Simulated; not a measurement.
# CH2SSi at 2 levels of theory: results, times and hardware

CH2SSi has 5 atoms, and is taken here as neutral and with spin multiplicity 1. A geometry optimisation at the PBE0-D4/def2-TZVP level (117 basis functions) needed 83 s, on 2 threads of an Arm Neoverse N1. Every run below took under five minutes.

Neighbour distances at the start include: Si–S 2.41 Å, C–S 1.78 Å, Si–C 1.83 Å, S–H 1.40 Å. Geometry optimisation, computed with an electronic-structure code. Settings: def2-TZVP (117 functions). PBE0-D4 took 83 s on 2 threads of an Arm Neoverse N1. Result: energy −726.60443 hartree, dipole 1.77 D.

Neighbour distances at the start include: Si–S 1.65 Å, C–S 1.99 Å, Si–C 2.09 Å, S–H 1.36 Å. Geometry optimisation, run with an electronic-structure code. Settings: def2-SVP (60 functions). PBE-D4 took 26 s on 2 threads of an Arm Neoverse N1. Result: energy −726.20317 hartree, dipole 2.19 D.

The PBE0-D4/def2-TZVP run was launched with `dft run in.yaml --threads 2 --pin off --events-out ev --progress --plain --max-ram 4352MiB`.

Times are wall-clock times, each measured once on a host shared with other jobs, which makes it rough. The program was a development build of December 2026, and later builds may differ in speed. Unless noted, its times include a search for a lower state from other starts. Results belong to these settings; their convergence is not shown here.
